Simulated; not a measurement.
# What PBE and r²SCAN cost for LaP5

The system is a crystal of composition LaP5. A run at the r²SCAN level (6 atoms, 10×10×6 k mesh) finished in 3.1 min, on 1 thread of an Intel Xeon at 2.5 GHz (Skylake/Cascade Lake).

Cell: 6 atoms, space group Cm, edges of 5.881, 5.881 and 6.754 Å, angles of 118.4°, 118.4° and 34.1°, 18.94 Å³ per atom. Single points with forces and stress, computed with an electronic-structure code. Settings: a 10×10×6 k mesh; no spin polarisation. Hardware for each run: 1 thread of an Intel Xeon at 2.5 GHz (Skylake/Cascade Lake).

| Method | Basis | Gap (eV) | Pressure (GPa) | Largest force (eV/Å) | Wall time | Notes |
| --- | --- | --- | --- | --- | --- | --- |
| PBE | PAW, 420 eV | none | 0.0 | 0.006 | 7.5 min | also bands on a path, DOS, Bader charges, populations and fields on a grid |
| r²SCAN | PAW, 500 eV | none | −0.3 | 0.276 | 3.1 min |  |

No cost ratio is given, since the runs differ in settings.

The r²SCAN run was launched with `dft run input.yaml --threads 1 --pin off --max-ram 2560MiB --backend cpu --events-out ev --progress --plain --runs-dir out`.

Each time is the wall time of a single run on a shared host, where other jobs can slow it. The program was a development build of December 2026, and later builds may differ in speed. Results belong to these settings; their convergence is not shown here.
